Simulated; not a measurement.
What PBE and PBE0 cost for C32H18Se8

C32H18Se8 (SMILES c1c[se]c(-c2ccc(-c3ccc(-c4ccc(-c5ccc(-c6ccc(-c7ccc(-c8ccc[se]8)[se]7)[se]6)[se]5)[se]4)[se]3)[se]2)c1) has 58 atoms, and is taken here as neutral and with spin multiplicity 1. A run at the PBE0-D4/def2-SVP level (794 basis functions) took 6.5 s, on one NVIDIA H100 GPU and 4 threads of an AMD EPYC 7R13 (Zen 3), building on an earlier run. Every run below took under ten seconds.

Neighbour distances: C–Se 1.86 to 1.89 Å, C–C 1.37 to 1.44 Å, C–H 1.09 Å. Single points, run with an electronic-structure code. Settings: def2-SVP (794 functions); no search from other starts; density fitting; started from an earlier run. Each run used one NVIDIA H100 GPU and 4 threads of an AMD EPYC 7R13 (Zen 3).

Method     Energy (hartree)  HOMO–LUMO gap (eV)  Dipole (D)  Wall time  Notes
PBE-D4     −20435.12272      1.21                0.11        5.5 s      also forces
r²SCAN-D4  −20438.69662      1.30                –           4.7 s
PBE0-D4    −20435.77956      2.33                –           6.5 s

No ratio to PBE-D4 is drawn for r²SCAN-D4 or PBE0-D4, since the runs differ in settings.

The PBE0-D4 run was launched with:
    dft run in.yaml --threads 4 --pin off --events-out ev --progress --plain --max-ram 46080MiB --backend cuda --devices 0, --max-vram 37GiB

Times are wall-clock times, each measured once on a host shared with other jobs, which makes it rough. Other jobs may have used the GPU too. The times of the program are those of a development build of December 2026. Results belong to these settings; their convergence is not shown here.
